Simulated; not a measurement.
The cost of calculations on B31P32

The system is a supercell of composition B31P32 with a charge of −3 per cell. A run at the HSE06 level (63 atoms, 1×1×1 shifted k mesh) took 7.1 s, on one NVIDIA GB200 GPU and 8 threads of an Arm Neoverse V2.

Cell: 63 atoms, edges of 9.040 Å, angles of 90°, 11.73 Å³ per atom. Single point with forces, populations and analysis of states, run with an electronic-structure code. Settings: plane waves to 420 eV with PAW; a 1×1×1 shifted k mesh; no spin polarisation; symmetry off. HSE06 took 7.1 s on one NVIDIA GB200 GPU and 8 threads of an Arm Neoverse V2. Result: largest force 0.288 eV/Å.

At one k point in this cell, the results of HSE06 may be off.

Starting cell: 63 atoms, edges of 9.040 Å, angles of 90°, 11.73 Å³ per atom. Its atoms' positions may differ from those above. Relaxation of the atoms, run with an electronic-structure code. Further output: populations. Settings: plane waves to 420 eV with PAW; a 1×1×1 shifted k mesh; no spin polarisation; symmetry off. PBEsol took 2.7 s on one NVIDIA GB200 GPU and 8 threads of an Arm Neoverse V2. Result: gap 0.86 eV.

The HSE06 run was launched with:
    dft run in.yaml --threads 8 --pin off --max-ram 118750MiB --runs-dir r --events-out ev --progress --plain --backend cuda --devices 0, --max-vram 170GiB

Each time is the wall time of a single run on a shared host, where other jobs can slow it. Other jobs may have used the GPU too. The program was a development build of December 2026, and later builds may differ in speed. Gaps lie between the cell's highest filled and lowest empty level on the k mesh. Results belong to these settings; their convergence is not shown here.
